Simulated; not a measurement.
# The cost of calculations on CH8BrNSi2

CH8BrNSi2 (SMILES CN([SiH3])[SiH2]Br) has 13 atoms, and is taken here as neutral and with spin multiplicity 1. A run at the CCSD(T)/def2-SVP level (136 basis functions) took 26 s, on 2 threads of an Arm Neoverse V2. Every run below took under a minute.

Neighbour distances include: Si–Br 2.25 Å, Si–N 1.73 to 1.76 Å, C–N 1.47 Å, Si–H 1.48 to 1.50 Å. Single points, run with an electronic-structure code. Hardware for each run: 2 threads of an Arm Neoverse V2.
- MP2 (def2-TZVPP, 306 functions; 21 frozen orbitals): 11 s; energy −3248.32315 hartree, correlation energy −0.91323 hartree
- CCSD(T) (def2-SVP, 136 functions; 21 frozen orbitals): 26 s; energy −3247.59818 hartree, correlation energy −0.82296 hartree

No cost ratio is given, since the runs differ in settings.

Another geometry was used too. Neighbour distances include: Si–Br 2.21 Å, Si–N 1.72 to 1.74 Å, C–N 1.45 Å, Si–H 1.45 to 1.47 Å. Single point, computed with an electronic-structure code. Settings: def2-SVP (136 functions); no search from other starts. r²SCAN-D4 took 2.8 s on 2 threads of an Arm Neoverse V2. Result: energy −3250.20135 hartree, HOMO–LUMO gap 6.02 eV.

The CCSD(T)/def2-SVP run was launched with `dft run input.yaml --threads 2 --pin off --max-ram 5220MiB --events-out events.jsonl --progress --plain --runs-dir runs`.

Times are wall-clock times, each measured once on a shared host, where other jobs can slow it. The times of the program are those of a development build of December 2026. Unless noted, its times include a search for a lower state from other starts. The results hold for the settings shown, and need not be converged.
